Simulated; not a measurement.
# What PBE and PBE0 cost for TcNCl4

TcNCl4 has 6 atoms, and is taken here with a charge of −1 and with spin multiplicity 2. A run at the PBE0-D4/def2-TZVPD level (261 basis functions) finished in 20 s, on 4 threads of an Arm Neoverse V1. Every run below took under a minute.

Neighbour distances: Tc–Cl 2.45 Å, Tc–N 1.58 Å. Single points, computed with an electronic-structure code. Settings: def2-TZVPD (261 functions); unrestricted; no search from other starts; core potential. Each one ran with 4 threads of an Arm Neoverse V1.
- PBE-D4 (started from an earlier run): 7.5 s; energy −1975.99702 hartree
- r²SCAN-D4 (started from an earlier run): 19 s; energy −1976.65227 hartree
- PBE0-D4: 20 s; energy −1976.06182 hartree

No ratio to PBE-D4 is drawn for r²SCAN-D4 or PBE0-D4, because of different settings or a start from an earlier run.

The PBE0-D4 run was launched with `dft run in.yaml --threads 4 --pin off --events-out ev --progress --plain --max-ram 8704MiB`.

Each time is the wall time of a single run on a shared host, where other jobs can slow it. The program was a development build of December 2026, and later builds may differ in speed. Results belong to these settings; their convergence is not shown here.
